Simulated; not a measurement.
# How long does CCSD(T) take for C5H6Se?

C5H6Se (SMILES Cc1ccc[se]1) has 12 atoms, and is taken here as neutral and with spin multiplicity 1. A run at the CCSD(T)/def2-TZVPP level (287 basis functions) took 19 s, on one NVIDIA H100 GPU and 2 threads of an AMD EPYC 7R13 (Zen 3). Every run below took under a minute.

Neighbour distances: C–Se 1.85 to 1.87 Å, C–C 1.35 to 1.49 Å, C–H 1.08 to 1.09 Å. Single points, computed with an electronic-structure code. Each run used one NVIDIA H100 GPU and 2 threads of an AMD EPYC 7R13 (Zen 3).

| Method | Basis | Energy (hartree) | Correlation energy (hartree) | HOMO–LUMO gap (eV) | Dipole (D) | Wall time | Notes |
| --- | --- | --- | --- | --- | --- | --- | --- |
| LDA | def2-TZVPP (287 functions) | −2590.53264 | – | 4.20 | – | 13 s |  |
| BLYP-D4 | def2-TZVPP (287 functions) | −2595.72293 | – | 4.18 | – | 9.0 s |  |
| B97M-V | def2-TZVPP (287 functions) | −2595.32582 | – | 4.56 | – | 9.5 s |  |
| r²SCAN-D4 | def2-TZVPP (287 functions) | −2595.62911 | – | 4.53 | 0.69 | 19 s | also forces |
| HSE06-D4 | def2-TZVPP (287 functions) | −2595.23417 | – | 5.31 | – | 8.5 s |  |
| LC-ωPBE | def2-TZVPP (287 functions) | −2595.27954 | – | 10.72 | – | 3.2 s |  |
| PBE0-D4 | def2-TZVPP (287 functions) | −2595.24300 | – | 6.08 | – | 7.5 s |  |
| PBE-QIDH | def2-TZVPP (287 functions) | −2594.88563 | – | – | – | 9.0 s | 14 frozen orbitals |
| MP2 | def2-QZVPP (554 functions) | −2594.21873 | −1.44081 | – | – | 15 s | 14 frozen orbitals |
| RPA@PBE | def2-TZVPP (287 functions) | −2594.36521 | −1.70609 | – | – | 8.5 s | 14 frozen orbitals |
| CCSD(T) | def2-TZVPP (287 functions) | −2593.88797 | −1.16566 | – | – | 19 s | 14 frozen orbitals |

No ratio to LDA/def2-TZVPP is drawn for the higher levels, because of different settings or a GPU on a shared host.

The CCSD(T)/def2-TZVPP run was launched with `dft run in.yaml --threads 2 --pin off --events-out ev --progress --plain --max-ram 32768MiB --backend cuda --devices 0, --max-vram 18GiB`.

Times are wall-clock times, each measured once on a shared host, where other jobs can slow it. Other jobs may have used the GPU too. The program was a development build of December 2026, and later builds may differ in speed. Unless noted, its times include a search for a lower state from other starts. Results belong to these settings; their convergence is not shown here.
